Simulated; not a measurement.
# C2H15HfN5 at 8 levels of theory: results, times and hardware

C2H15HfN5 has 23 atoms, and is taken here as neutral and with spin multiplicity 1. A run at the CCSD(T)/def2-TZVPP level took 54 s, on one NVIDIA H100 GPU and 4 threads of an AMD EPYC 7R13 (Zen 3). Every run below took under a minute.

Neighbour distances include: Hf–N 2.05 to 2.31 Å, C–N 1.44 Å, Hf–H 2.31 Å, N–H 1.02 Å. The geometry comes from a search for a transition state. Single points, run with an electronic-structure code. Settings: def2-TZVPP; core potential. Each one ran with one NVIDIA H100 GPU and 4 threads of an AMD EPYC 7R13 (Zen 3).

| Method | Energy (hartree) | Dipole (D) | Wall time | Notes |
| --- | --- | --- | --- | --- |
| PBE-D4 | −406.90536 | 0.81 | 2.3 s | also forces |
| r²SCAN-D4 | −407.14606 | 0.86 | 2.8 s | also forces |
| B3LYP-D4 | −407.38030 | 0.85 | 2.5 s | also forces |
| PBE0-D4 | −406.89784 | 0.87 | 2.2 s | also forces |
| ωB97M-V | −407.07322 | 0.91 | 3.9 s | also forces |
| B2PLYP | −406.91854 | – | 2.9 s |  |
| MP2 | −406.28175 | – | 2.1 s |  |
| CCSD(T) | −406.40863 | – | 54 s |  |

No ratio to PBE-D4 is drawn for the higher levels, because of different settings or a GPU on a shared host.

Each time is the wall time of a single run on a shared host, where other jobs can slow it. Other jobs may have used the GPU too. The program was a development build of December 2026, and later builds may differ in speed. Unless noted, its times include a search for a lower state from other starts. Results belong to these settings; their convergence is not shown here.
